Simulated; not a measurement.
# Timings for GaH3: PBE, full CI and more

GaH3 has 4 atoms, and is taken here as neutral and with spin multiplicity 5, which need not be its ground state. A run at the full CI/cc-pVDZ level (42 basis functions) needed 41 s, on 1 thread of an Intel Xeon 6975P-C (Granite Rapids). Every run below took under a minute.

Neighbour distances: Ga–H 1.58 Å. No bond of normal length joins GaH, H and H, which come within 0.81 Å. Single points, computed with an electronic-structure code.

| Method | Basis | Energy (hartree) | Correlation energy (hartree) | Wall time | Hardware | Notes |
| --- | --- | --- | --- | --- | --- | --- |
| BLYP | cc-pVTZ (85 functions) | −1926.33986 | – | 1.1 s | 1 thread, Intel Xeon Platinum 8488C (Sapphire Rapids) | unrestricted |
| PBE | cc-pVTZ (85 functions) | −1925.98966 | – | 1.2 s | 1 thread, Intel Xeon Platinum 8488C (Sapphire Rapids) | unrestricted |
| r²SCAN | cc-pVTZ (85 functions) | −1926.28333 | – | 2.2 s | 1 thread, Intel Xeon Platinum 8488C (Sapphire Rapids) | unrestricted |
| HF | cc-pVTZ (85 functions) | −1924.67863 | – | 1.9 s | 1 thread, Intel Xeon Platinum 8488C (Sapphire Rapids) | unrestricted |
| B3LYP | cc-pVTZ (85 functions) | −1926.33471 | – | 1.3 s | 1 thread, Intel Xeon Platinum 8488C (Sapphire Rapids) | unrestricted |
| PBE0 | cc-pVTZ (85 functions) | −1926.03461 | – | 1.4 s | 1 thread, Intel Xeon Platinum 8488C (Sapphire Rapids) | unrestricted |
| ωB97M-V | cc-pVTZ (85 functions) | −1926.15478 | – | 4.6 s | 1 thread, Intel Xeon Platinum 8488C (Sapphire Rapids) | unrestricted |
| B2PLYP | cc-pVTZ (85 functions) | −1925.85947 | – | 2.3 s | 1 thread, Intel Xeon Platinum 8488C (Sapphire Rapids) | 14 frozen orbitals; unrestricted |
| RPA@PBE | cc-pVTZ (85 functions) | −1924.82233 | −0.17707 | 1.8 s | 1 thread, Intel Xeon Platinum 8488C (Sapphire Rapids) | 14 frozen orbitals; unrestricted |
| SC-NEVPT2(6,7) | cc-pVDZ (42 functions) | −1924.64674 | – | 0.63 s | 1 thread, Intel Xeon 6975P-C (Granite Rapids) | frozen core; restricted open-shell; density fitting |
| CCSD(T) | cc-pVTZ (85 functions) | −1924.75247 | −0.07381 | 3.9 s | 1 thread, Intel Xeon Platinum 8488C (Sapphire Rapids) | 14 frozen orbitals; unrestricted |
| CCSDT | 6-31G (35 functions) | −1924.31709 | −0.03513 | 3.0 s | 1 thread, Intel Xeon Platinum 8488C (Sapphire Rapids) | 14 frozen orbitals; restricted open-shell; also forces |
| CCSDT(Q) | cc-pVTZ (85 functions) | −1924.75302 | −0.07437 | 37 s | 1 thread, Intel Xeon Platinum 8488C (Sapphire Rapids) | 14 frozen orbitals; unrestricted |
| CCSDTQ | aug-cc-pVDZ (63 functions) | −1924.67304 | −0.06843 | 16 s | 1 × NVIDIA H100 + 2 threads, AMD EPYC 7R13 (Zen 3) | 14 frozen orbitals; restricted open-shell |
| full CI | cc-pVDZ (42 functions) | −1924.66105 | – | 41 s | 1 thread, Intel Xeon 6975P-C (Granite Rapids) | 14 frozen orbitals; restricted open-shell |

No ratio to PBE/cc-pVTZ is drawn for the higher levels, because of different hardware or settings or searches for a lower state. CCSDT(Q)/cc-pVTZ lies 0.55 millihartree below CCSD(T)/cc-pVTZ.

The full CI/cc-pVDZ run was launched with `dft run in.yaml --threads 1 --pin off --events-out ev --progress --plain --max-ram 2393MiB`.

Each time is the wall time of a single run on a shared host, where other jobs can slow it. Other jobs may have used the GPU too. The program was a development build of December 2026, and later builds may differ in speed. Unless noted, its times include a search for a lower state from other starts. Results belong to these settings; their convergence is not shown here.
